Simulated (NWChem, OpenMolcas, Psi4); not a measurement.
# C2H7NSi: results and run times by method

C2H7NSi (SMILES C=N[SiH2]C) has 11 atoms, and is taken here as neutral and with spin multiplicity 3, which need not be its ground state. A run at the CCSD(T)/6-31G* level (74 basis functions) finished in 38 s in OpenMolcas, on 1 thread of an Intel Xeon Platinum 8375C (Ice Lake).

Neighbour distances include: Si–N 1.75 Å, Si–C 1.86 Å, C–N 1.26 Å, Si–H 1.49 to 1.50 Å. Single points, run with OpenMolcas 26.06. Settings: 6-31G* (74 functions). Each run used 1 thread of an Intel Xeon Platinum 8375C (Ice Lake).

| Method | Energy (hartree) | Dipole (D) | Wall time | Notes |
| --- | --- | --- | --- | --- |
| PBE | −424.16602 | 1.01 | 43 s | unrestricted |
| SVWN5 | −422.11350 | 1.05 | 27 s | unrestricted |
| M06-L | −424.48456 | 1.00 | 70 s | unrestricted |
| r²SCAN | −424.39586 | 1.01 | 73 s | unrestricted |
| HF | −423.05923 | 1.05 | 7.5 s | unrestricted |
| B3LYP | −424.52763 | 1.03 | 51 s | unrestricted |
| M06-2X | −424.40170 | 1.09 | 69 s | unrestricted |
| PBE0 | −424.21780 | 1.06 | 47 s | unrestricted |
| CCSD(T) | −423.57857 | – | 38 s | 8 frozen orbitals; restricted open-shell |

At the same numerical settings on the same kind of machine, r²SCAN took about 1.7 times as long as PBE, and PBE0 about 1.1 times. No ratio to PBE is drawn for CCSD(T), since the runs differ in settings.

The geometry is the same as above. Single points, run with Psi4 1.11. Settings: 6-31G* (74 functions); unrestricted. Each run used 1 thread of an AMD EPYC 9R45 (Zen 5).

| Method | Energy (hartree) | Correlation energy (hartree) | Dipole (D) | Notes |
| --- | --- | --- | --- | --- |
| ωB97X-V | −424.41227 | – | 1.06 |  |
| DSD-PBEP86 | −423.87807 | – | – | 8 frozen orbitals; density fitting for correlation |
| MP3 | −423.55143 | −0.49220 | – | 8 frozen orbitals |

No ratio to ωB97X-V is drawn for DSD-PBEP86 or MP3, since the runs differ in settings.

The geometry is the same as above. Single points, computed with NWChem 7.3.0. Settings: 6-31G* (74 functions); unrestricted.

| Method | Energy (hartree) | Correlation energy (hartree) | Dipole (D) | Hardware | Notes |
| --- | --- | --- | --- | --- | --- |
| HF | −423.05923 | – | 1.05 | 1 thread, AMD EPYC 7R43 (Zen 3) |  |
| B3LYP | −424.52763 | – | 1.03 | 1 thread, Intel Xeon 6975P-C (Granite Rapids) |  |
| MP2 | −423.50740 | −0.44817 | – | 1 thread, AMD EPYC 7R43 (Zen 3) | 8 frozen orbitals |

No ratio to HF is drawn for B3LYP or MP2, since the runs differ in hardware or settings.

The CCSD(T) run was launched with `pymolcas test.inp > test.log`.

Times are wall-clock times, each measured once on a shared host, where other jobs can slow it. Results belong to these settings; their convergence is not shown here.
